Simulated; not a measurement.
# The cost of calculations on Ca2Zn30Se32

The system is a supercell of composition Ca2Zn30Se32. A run at the HSE06 level (64 atoms, 1×1×1 shifted k mesh) finished in 73 s, on one NVIDIA H100 GPU and 4 threads of an AMD EPYC 7R13 (Zen 3). Every run below took under five minutes.

Cell: 64 atoms, edges of 11.267 Å, angles of 90°, 22.35 Å³ per atom. Single points with forces, populations and analysis of states, computed with an electronic-structure code. Settings: a 1×1×1 shifted k mesh; no spin polarisation; symmetry off. Each one ran with one NVIDIA H100 GPU and 4 threads of an AMD EPYC 7R13 (Zen 3).

| Method | Basis | Gap (eV) | Largest force (eV/Å) | Wall time |
| --- | --- | --- | --- | --- |
| r²SCAN | PAW, 500 eV | 3.10 | 0.022 | 10 s |
| HSE06 | PAW, 420 eV | 3.70 | 0.063 | 73 s |

No cost ratio is given, since the runs differ in settings.

The HSE06 run was launched with `dft run in.yaml --threads 4 --pin off --max-ram 42750MiB --runs-dir r --events-out ev --progress --plain --backend cuda --devices 0, --max-vram 37GiB`.

Each time is the wall time of a single run on a host shared with other jobs, which makes it rough. Other jobs may have used the GPU too. The program was a development build of December 2026, and later builds may differ in speed. Gaps lie between the cell's highest filled and lowest empty level on the k mesh. Results belong to these settings; their convergence is not shown here.
